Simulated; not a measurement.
# How long does r²SCAN take for TaBr3?

The system is a periodic cell of composition TaBr3. A run at the r²SCAN level (8 atoms, 6×6×3 k mesh) finished in 79 s, on 2 threads of an Arm Neoverse V2.

Cell: 8 atoms, edges of 5.175, 7.336 and 10.375 Å, angles of 45°, 90° and 90°, 34.81 Å³ per atom. Single points with forces, stress and populations, run with an electronic-structure code. Settings: a 6×6×3 k mesh; spin-polarised. Each one ran with 2 threads of an Arm Neoverse V2.
- PBE (plane waves to 420 eV with PAW; started from an earlier run; also bands on a path, DOS, Bader charges and fields on a grid): 3.1 min; no gap, pressure 0.0 GPa
- PBEsol (plane waves to 420 eV with PAW; started from an earlier run): 25 s; no gap, pressure −2.2 GPa
- r²SCAN (plane waves to 500 eV with PAW; also fields on a grid): 79 s; no gap, pressure −0.1 GPa

No ratio to PBE is drawn for r²SCAN, since the runs differ in settings.

Starting cell: 4 atoms, space group Pm-3m, edges of 5.110 Å, angles of 90°, 33.36 Å³ per atom. Relaxation of cell and atoms, computed with an electronic-structure code. Further output: populations. Settings: plane waves to 500 eV with PAW; a 10×10×10 k mesh; spin-polarised. r²SCAN took 3.4 min on 1 thread of an Arm Neoverse V2. Result: relaxed volume 33.95 Å³/atom, no gap, net moment 0.73 μB.

The r²SCAN (single point) run was launched with `dft run input.yaml --threads 2 --pin off --max-ram 2662MiB --backend cpu --events-out ev --progress --plain --runs-dir out`.

Times are wall-clock times, each measured once on a shared host, where other jobs can slow it. The program was a development build of December 2026, and later builds may differ in speed. With spin, its times can include a search for a lower state. Some runs may not have reached the lowest state. The results hold for the settings shown, and need not be converged.
